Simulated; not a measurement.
# How long does PBE0 take for ZnH2OClF?

ZnH2OClF has 6 atoms, and is taken here as neutral and with spin multiplicity 1. A geometry optimisation at the PBE0-D4/def2-SVP level (87 basis functions) finished in 33 s, on 2 threads of an Intel Xeon Platinum 8488C (Sapphire Rapids).

Neighbour distances at the start: Zn–F 1.73 Å, Zn–O 1.76 Å, Cl–H 1.33 Å, O–H 0.96 Å. No bond of normal length joins ZnHOF and HCl, which come within 2.11 Å. Geometry optimisation, run with an electronic-structure code. Settings: def2-SVP (87 functions). PBE0-D4 took 33 s on 2 threads of an Intel Xeon Platinum 8488C (Sapphire Rapids). Result: energy −2414.82718 hartree, dipole 0.84 D.

Neighbour distances at the start: Zn–F 1.73 Å, Zn–O 1.77 Å, Cl–H 1.34 Å, O–H 0.98 Å. No bond of normal length joins ZnHOF and HCl, which come within 2.11 Å. Geometry optimisation, run with an electronic-structure code. Settings: def2-SVP (87 functions). PBE took 20 s on 2 threads of an AMD EPYC 7R43 (Zen 3). Result: energy −2414.75652 hartree, dipole 1.00 D.

The PBE0-D4 run was launched with `dft run input.yaml --threads 2 --pin off --max-ram 3072MiB --backend cpu --events-out ev --progress --plain --runs-dir out`.

Times are wall-clock times, each measured once on a host shared with other jobs, which makes it rough. The program was a development build of December 2026, and later builds may differ in speed. Unless noted, its times include a search for a lower state from other starts. The results hold for the settings shown, and need not be converged.
